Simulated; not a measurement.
# How long does r²SCAN take for CH3NaSeSi?

CH3NaSeSi (SMILES C=[SiH][Se][Na]) has 7 atoms, and is taken here as neutral and with spin multiplicity 1. A run at the r²SCAN-D4/def2-SVP level (94 basis functions) needed 9.1 s, on 1 thread of an AMD EPYC (Zen 3). Every run below took under ten seconds.

Neighbour distances include: Si–Se 2.24 Å, Na–Se 2.57 Å, Si–C 1.76 Å, Si–H 1.45 Å. Single points, computed with an electronic-structure code. Each one ran with 1 thread of an AMD EPYC (Zen 3).

| Method | Basis | Energy (hartree) | Wall time | Notes |
| --- | --- | --- | --- | --- |
| r²SCAN-D4 | def2-SVP (94 functions) | −2892.71689 | 9.1 s | no search from other starts |
| HF | STO-3G (44 functions) | −2858.14263 | 2.2 s |  |

No ratio is drawn from the two times, since the runs differ in settings. A busy host probably lengthened the runs of r²SCAN-D4/def2-SVP and HF/STO-3G.

The r²SCAN-D4/def2-SVP run was launched with `dft run input.yaml --threads 1 --pin off --max-ram 2610MiB --events-out events.jsonl --progress --plain --runs-dir runs`.

Times are wall-clock times, each measured once on a shared host, where other jobs can slow it. The program was a development build of December 2026, and later builds may differ in speed. Unless noted, its times include a search for a lower state from other starts. The results hold for the settings shown, and need not be converged.
